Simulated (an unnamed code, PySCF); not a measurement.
# C4H7O at 3 levels of theory: results, times and hardware

C4H7O (SMILES CC1([O-])CC1) has 12 atoms, and is taken here with a charge of −1 and with spin multiplicity 1. An NMR calculation at the mPW1PW91 level (183 basis functions) finished in PySCF.

Neighbour distances: C–O 1.29 Å, C–C 1.52 to 1.56 Å, C–H 1.08 to 1.09 Å. Single points, run with the unnamed code. Each run used 4 threads of an Arm Neoverse V1.

| Method | Basis | Energy (hartree) | Wall time | Notes |
| --- | --- | --- | --- | --- |
| r²SCAN-D4 | def2-SVPD (159 functions) | −231.53348 | 1.8 s | no search from other starts |
| HF | STO-3G (32 functions) | −227.26905 | 0.10 s |  |

No cost ratio is given, since the runs differ in settings.

Neighbour distances: C–O 1.29 Å, C–C 1.52 to 1.56 Å, C–H 1.08 to 1.09 Å. NMR calculation, computed with PySCF 2.14.0 (with in-house routines). Settings: Sadlej pVTZ (183 functions); density fitting; continuum solvent, cyclohexane; mPW1PW91. Result: mean C shielding 164.1 ppm, mean H shielding 31.54 ppm, HOMO–LUMO gap 3.49 eV.

The r²SCAN-D4/def2-SVPD run was launched with `dft run input.yaml --threads 4 --pin off --max-ram 7830MiB --events-out events.jsonl --progress --plain --runs-dir runs`.

Times are wall-clock times, each measured once on a shared host, where other jobs can slow it. The unnamed code was a development build of December 2026, and later builds may differ in speed. Unless noted, its times include a search for a lower state from other starts. Results belong to these settings; their convergence is not shown here.
